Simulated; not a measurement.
# Timings for CH6O2Si2: PBE and PBE0

CH6O2Si2 (SMILES C1O[SiH2]O[SiH2]1) has 11 atoms, and is taken here as neutral and with spin multiplicity 1. A geometry optimisation at the PBE0/def2-SVP level (108 basis functions) finished in 33 s, on 2 threads of an Arm Neoverse N1. Every run below took under a minute.

Neighbour distances at the start include: Si–O 1.64 to 1.76 Å, Si–C 1.89 Å, C–O 1.49 Å, Si–H 1.42 to 1.49 Å. Geometry optimisations, computed with an electronic-structure code. Settings: def2-SVP (108 functions).

| Method | Energy (hartree) | Dipole (D) | Wall time | Hardware |
| --- | --- | --- | --- | --- |
| PBE-D4 | −770.40350 | 1.14 | 3.8 s | 4 threads, Intel Xeon Platinum 8488C (Sapphire Rapids) |
| PBE0 | −770.46161 | 1.18 | 33 s | 2 threads, Arm Neoverse N1 |

No ratio is drawn from the two times, since the runs differ in hardware and settings.

The PBE0 run was launched with `dft run input.yaml --threads 2 --pin off --max-ram 3072MiB --backend cpu --events-out ev --progress --plain --runs-dir out`.

Times are wall-clock times, each measured once on a host shared with other jobs, which makes it rough. The program was a development build of December 2026, and later builds may differ in speed. Unless noted, its times include a search for a lower state from other starts. The results hold for the settings shown, and need not be converged.
